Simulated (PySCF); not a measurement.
# The cost of calculations on C4H4NO2

C4H4NO2 (SMILES CC(C#N)C(=O)[O-]) has 11 atoms, and is taken here with a charge of −1 and with spin multiplicity 1. An NMR calculation at the PBE0/pcSseg-1 level (139 basis functions) took 19 s in PySCF, on 1 thread of an Intel Xeon Platinum 8375C (Ice Lake).

Neighbour distances: C–O 1.22 Å, C–N 1.15 Å, C–C 1.41 to 1.67 Å, C–H 1.09 Å. NMR calculations, computed with PySCF 2.14.0 (with in-house routines). Settings: pcSseg-1 (139 functions); density fitting. Hardware for each run: 1 thread of an Intel Xeon Platinum 8375C (Ice Lake).

| Method | Mean C shielding (ppm) | Mean H shielding (ppm) | HOMO–LUMO gap (eV) | Wall time | Notes |
| --- | --- | --- | --- | --- | --- |
| KT3 | 103.1 | 30.26 | 4.37 | 19 s |  |
| PBE0 | 99.4 | 30.24 | 6.71 | 19 s | also field gradients and fields on a grid |

No ratio is drawn from the two times, since the runs differ in settings.

Each time is the wall time of a single run on a host shared with other jobs, which makes it rough. Results belong to these settings; their convergence is not shown here.
